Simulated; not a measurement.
# The cost of calculations on C2NSi

C2NSi (SMILES N#CC#[Si-]) has 4 atoms, and is taken here with a charge of −1 and with spin multiplicity 3, which need not be its ground state. A run at the PBE0/def2-TZVPD level (154 basis functions) finished in 5.1 s, on 2 threads of an Arm Neoverse V1. Every run below took under a minute.

Neighbour distances: Si–C 1.66 Å, C–N 1.18 Å, C–C 1.37 Å. Single point, run with an electronic-structure code. Settings: def2-TZVPD (154 functions); unrestricted. PBE0 took 5.1 s on 2 threads of an Arm Neoverse V1. Result: energy −420.12378 hartree.

Another geometry was used too. Neighbour distances: Si–C 1.71 Å, C–N 1.19 Å, C–C 1.32 Å. Single point, computed with an electronic-structure code. Settings: def2-SVPD (84 functions); unrestricted; no search from other starts. r²SCAN-D4 took 12 s on 2 threads of an Arm Neoverse V1. Result: energy −420.06689 hartree.

The PBE0/def2-TZVPD run was launched with `dft run input.yaml --threads 2 --pin off --max-ram 4350MiB --events-out events.jsonl --progress --plain --runs-dir runs`.

Each time is the wall time of a single run on a host shared with other jobs, which makes it rough. The program was a development build of December 2026, and later builds may differ in speed. Unless noted, its times include a search for a lower state from other starts. The results hold for the settings shown, and need not be converged.
